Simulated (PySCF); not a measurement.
What BP86 and B3LYP cost for C5H6N2

C5H6N2 (SMILES N=c1cccc[nH]1) has 13 atoms, and is taken here as neutral and with spin multiplicity 1. A run at the B3LYP-D3(BJ)/def2-TZVP level (253 basis functions) finished in 12 s in PySCF, on 1 thread of an AMD EPYC 7B13 (Zen 3).

Neighbour distances: C–N 1.28 to 1.40 Å, C–C 1.36 to 1.46 Å, N–H 1.01 to 1.02 Å, C–H 1.09 Å. Single points, run with PySCF 2.14.0 (with in-house routines). Settings: def2-TZVP (253 functions); density fitting. Hardware for each run: 1 thread of an AMD EPYC 7B13 (Zen 3).

Method         Energy (hartree)  HOMO–LUMO gap (eV)  Dipole (D)  Wall time
BP86-D3(BJ)    −303.76595        2.83                2.63        38 s
r²SCAN-D3(BJ)  −303.57575        3.09                2.73        47 s
B3LYP-D3(BJ)   −303.76985        4.27                2.76        12 s
HSE06          −303.41263        3.89                2.74        41 s
PBE0-D3(BJ)    −303.39639        4.66                2.74        16 s

With matching settings and hardware, PBE0-D3(BJ) took about 0.41 times as long as BP86-D3(BJ). A ratio under one can come from fewer iterations or a quieter host. No ratio to BP86-D3(BJ) is drawn for r²SCAN-D3(BJ), since the runs differ in settings.

Each time is the wall time of a single run on a host shared with other jobs, which makes it rough. Results belong to these settings; their convergence is not shown here.
